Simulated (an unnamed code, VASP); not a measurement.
# Timings for TaO: PBE and r²SCAN

The system is a crystal of composition TaO. A relaxation of cell and atoms at the r²SCAN level (2 atoms, 7×7×5 k mesh) needed 4.1 min in VASP, with 1 MPI rank on an Intel Xeon 6975P-C (Granite Rapids).

Starting cell: 2 atoms, space group P4/mmm, edges of 2.520, 2.520 and 3.402 Å, angles of 90°, 10.80 Å³ per atom. Relaxation of cell and atoms, run with VASP 6.6.1. Settings: plane waves to 600 eV with PAW (O, Ta_pv); a 7×7×5 k mesh; no spin polarisation. r²SCAN took 4.1 min with 1 MPI rank on an Intel Xeon 6975P-C (Granite Rapids). Result: relaxed volume 11.20 Å³/atom, no gap.

The time of r²SCAN includes a first step with PBE, which took 4.7 s.

Starting cell: 2 atoms, space group P4/mmm, edges of 2.984, 2.984 and 2.888 Å, angles of 90°, 12.86 Å³ per atom. Relaxation of cell and atoms, computed with the unnamed code. Settings: plane waves to 420 eV with PAW; an 18×18×20 k mesh; no spin polarisation; PBE. Result: relaxed volume 13.06 Å³/atom, no gap.

Each step of the r²SCAN run was launched with `mpirun -np 1 vasp_std > vasp.out`.

Times are wall-clock times, each measured once on a shared host, where other jobs can slow it. The results hold for the settings shown, and need not be converged.
